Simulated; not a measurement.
# What PBE and CCSD(T) cost for CH8O2Si2

CH8O2Si2 (SMILES CO[SiH2][SiH2]O) has 13 atoms, and is taken here as neutral and with spin multiplicity 1. A run at the CCSD(T)/def2-TZVPP level (289 basis functions) took 4.4 s, on one NVIDIA H100 GPU and 2 threads of an AMD EPYC 7R13 (Zen 3). Every run below took under ten seconds.

Neighbour distances include: Si–Si 2.35 Å, Si–O 1.65 to 1.66 Å, C–O 1.41 Å, Si–H 1.48 to 1.50 Å. Single points, computed with an electronic-structure code. Each one ran with one NVIDIA H100 GPU and 2 threads of an AMD EPYC 7R13 (Zen 3).

| Method | Basis | Energy (hartree) | Correlation energy (hartree) | HOMO–LUMO gap (eV) | Dipole (D) | Wall time | Notes |
| --- | --- | --- | --- | --- | --- | --- | --- |
| PBE-D4 | def2-TZVPP (289 functions) | −771.99905 | – | 4.87 | 1.71 | 3.7 s | also forces |
| r²SCAN-D4 | def2-TZVPP (289 functions) | −772.36546 | – | 5.48 | 1.78 | 2.5 s | also forces |
| PBE0-D4 | def2-TZVPP (289 functions) | −772.06638 | – | 6.97 | – | 2.5 s |  |
| ωB97M-V | def2-TZVPP (289 functions) | −772.39466 | – | 10.76 | 1.84 | 3.4 s | also forces |
| ωB97X-V | def2-TZVPP (289 functions) | −772.36487 | – | 11.30 | – | 4.1 s |  |
| B2PLYP | def2-TZVPP (289 functions) | −772.13924 | – | – | – | 3.3 s | 13 frozen orbitals |
| MP2 | def2-QZVPP (551 functions) | −771.29162 | −0.96789 | – | – | 3.7 s | 13 frozen orbitals |
| CCSD(T) | def2-TZVPP (289 functions) | −771.27998 | −0.98428 | – | – | 4.4 s | 13 frozen orbitals |

No ratio to PBE-D4/def2-TZVPP is drawn for the higher levels, because of different settings or a GPU on a shared host.

Another geometry was used too. Neighbour distances include: Si–Si 2.35 Å, Si–O 1.65 to 1.66 Å, C–O 1.41 Å, Si–H 1.49 Å. Single points, run with an electronic-structure code. Settings: def2-TZVPP (289 functions). Each one ran with 4 threads of an Intel Xeon Platinum 8488C (Sapphire Rapids).

| Method | Energy (hartree) | Correlation energy (hartree) | HOMO–LUMO gap (eV) | Wall time | Notes |
| --- | --- | --- | --- | --- | --- |
| BLYP-D4 | −772.47781 | – | 5.17 | 1.7 s |  |
| RPA@PBE | −771.73979 | −1.51498 | – | 4.7 s | 13 frozen orbitals |

On like hardware and at like settings, RPA@PBE took about 2.8 times as long as BLYP-D4.

The CCSD(T)/def2-TZVPP run was launched with `dft run in.yaml --threads 2 --pin off --events-out ev --progress --plain --max-ram 32768MiB --backend cuda --devices 0, --max-vram 18GiB`.

Times are wall-clock times, each measured once on a shared host, where other jobs can slow it. Other jobs may have used the GPU too. The program was a development build of December 2026, and later builds may differ in speed. Unless noted, its times include a search for a lower state from other starts. Results belong to these settings; their convergence is not shown here.
